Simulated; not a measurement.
# The cost of calculations on Hf2P2

Hf2P2 has 4 atoms, and is taken here as neutral and with spin multiplicity 5, which need not be its ground state. A run at the RPA@PBE/def2-TZVP level (154 basis functions) finished in 10 s, on 4 threads of an Arm Neoverse N1, building on an earlier run. Every run below took under a minute.

Neighbour distances: Hf–Hf 2.90 Å, Hf–P 2.46 Å. Single points, computed with an electronic-structure code. Settings: def2-TZVP (154 functions); unrestricted; no search from other starts; core potential; started from an earlier run. Each run used 4 threads of an Arm Neoverse N1.

| Method | Energy (hartree) | Correlation energy (hartree) | Wall time | Notes |
| --- | --- | --- | --- | --- |
| PBE-D4 | −778.43020 | – | 6.0 s |  |
| B97M-V | −778.51318 | – | 24 s |  |
| r²SCAN-D4 | −778.67495 | – | 15 s |  |
| LC-ωPBE | −778.43041 | – | 22 s |  |
| PBE0-D4 | −778.39829 | – | 9.5 s |  |
| r²SCANh-D4 | −778.63159 | – | 18 s |  |
| PBE-QIDH | −778.01817 | – | 17 s | 10 frozen orbitals |
| RPA@PBE | −777.54886 | −1.28316 | 10 s | 10 frozen orbitals |

No ratio to PBE-D4 is drawn for the higher levels, because of a start from an earlier run.

The RPA@PBE run was launched with `dft run in.yaml --threads 4 --pin off --events-out ev --progress --plain --max-ram 3916MiB`.

Each time is the wall time of a single run on a host shared with other jobs, which makes it rough. The times of the program are those of a development build of December 2026. Results belong to these settings; their convergence is not shown here.
